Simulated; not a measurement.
# The cost of calculations on C3H5ClGeN2

C3H5ClGeN2 (SMILES Clc1ncc[n]1[GeH3]) has 12 atoms, and is taken here as neutral and with spin multiplicity 1. A run at the CCSD(T)/def2-SVP level (145 basis functions) needed 1.7 min, on 2 threads of an Intel Xeon at 2.5 GHz (Skylake/Cascade Lake). Every run below took under five minutes.

Neighbour distances include: Ge–N 1.89 Å, C–Cl 1.73 Å, C–N 1.30 to 1.39 Å, C–C 1.37 Å. Single points, computed with an electronic-structure code. Each one ran with 2 threads of an Intel Xeon at 2.5 GHz (Skylake/Cascade Lake).

| Method | Basis | Energy (hartree) | Correlation energy (hartree) | Wall time | Notes |
| --- | --- | --- | --- | --- | --- |
| MP2 | def2-TZVPP (315 functions) | −2761.68664 | −1.32381 | 45 s | 19 frozen orbitals |
| CCSD(T) | def2-SVP (145 functions) | −2760.84743 | −1.15997 | 1.7 min | 19 frozen orbitals |

No cost ratio is given, since the runs differ in settings.

Another geometry was used too. Neighbour distances include: Ge–N 1.85 Å, C–Cl 1.69 Å, C–N 1.30 to 1.38 Å, C–C 1.36 Å. Single point, run with an electronic-structure code. Settings: def2-SVP (145 functions); no search from other starts. r²SCAN-D4 took 8.4 s on 2 threads of an Intel Xeon at 2.5 GHz (Skylake/Cascade Lake). Result: energy −2763.29307 hartree, HOMO–LUMO gap 5.37 eV.

The CCSD(T)/def2-SVP run was launched with `dft run input.yaml --threads 2 --pin off --max-ram 5220MiB --events-out events.jsonl --progress --plain --runs-dir runs`.

Each time is the wall time of a single run on a host shared with other jobs, which makes it rough. The program was a development build of December 2026, and later builds may differ in speed. Unless noted, its times include a search for a lower state from other starts. The results hold for the settings shown, and need not be converged.
